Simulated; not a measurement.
The cost of calculations on CdSe2

CdSe2 has 3 atoms, and is taken here with a charge of −1 and with spin multiplicity 2. A run at the CCSD(T)/def2-SVPD level (116 basis functions) needed 29 s, on 4 threads of an Arm Neoverse V1, building on an earlier run. Every run below took under a minute.

Neighbour distances: Cd–Se 3.24 Å, Se–Se 2.27 Å. Single points, run with an electronic-structure code. Settings: unrestricted; no search from other starts; core potential; started from an earlier run. Each one ran with 4 threads of an Arm Neoverse V1.

Method        Basis                       Energy (hartree)  Correlation energy (hartree)  Wall time  Notes
PBE-D4        def2-TZVPD (154 functions)  −4970.27865       –                             4.3 s      also forces
r²SCAN-D4     def2-TZVPD (154 functions)  −4971.01785       –                             9.0 s
CAM-B3LYP-D4  def2-TZVPD (154 functions)  −4971.19930       –                             11 s
PBE0-D4       def2-TZVPD (154 functions)  −4970.41186       –                             7.5 s
ωB97M-V       def2-TZVPD (154 functions)  −4970.64623       –                             33 s
CCSD(T)       def2-SVPD (116 functions)   −4966.88070       −0.86705                      29 s       18 frozen orbitals

No ratio to PBE-D4/def2-TZVPD is drawn for the higher levels, since the runs differ in settings. The highest filled level lies above zero in at least one run, where the extra charge is then held only by the finite basis.

The CCSD(T)/def2-SVPD run was launched with:
    dft run in.yaml --threads 4 --pin off --events-out ev --progress --plain --max-ram 3916MiB

Times are wall-clock times, each measured once on a shared host, where other jobs can slow it. The times of the program are those of a development build of December 2026. The results hold for the settings shown, and need not be converged.
